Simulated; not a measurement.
# How long does r²SCAN take for C3H4F2S?

C3H4F2S (SMILES C=CSC(F)F) has 10 atoms, and is taken here as neutral and with spin multiplicity 1. A run at the r²SCAN-D4/def2-SVP level (108 basis functions) finished in 3.0 s, on 2 threads of an Intel Xeon. Every run below took under ten seconds.

Neighbour distances: C–S 1.77 to 1.82 Å, C–F 1.35 Å, C–C 1.32 Å, C–H 1.08 to 1.10 Å. Single points, run with an electronic-structure code. Each one ran with 2 threads of an Intel Xeon.
- r²SCAN-D4 (def2-SVP, 108 functions; no search from other starts): 3.0 s; energy −714.01878 hartree
- HF (STO-3G, 38 functions): 0.73 s; energy −703.74979 hartree

No cost ratio is given, since the runs differ in settings.

The r²SCAN-D4/def2-SVP run was launched with `dft run input.yaml --threads 2 --pin off --max-ram 4350MiB --events-out events.jsonl --progress --plain --runs-dir runs`.

Each time is the wall time of a single run on a shared host, where other jobs can slow it. The program was a development build of December 2026, and later builds may differ in speed. Unless noted, its times include a search for a lower state from other starts. The results hold for the settings shown, and need not be converged.
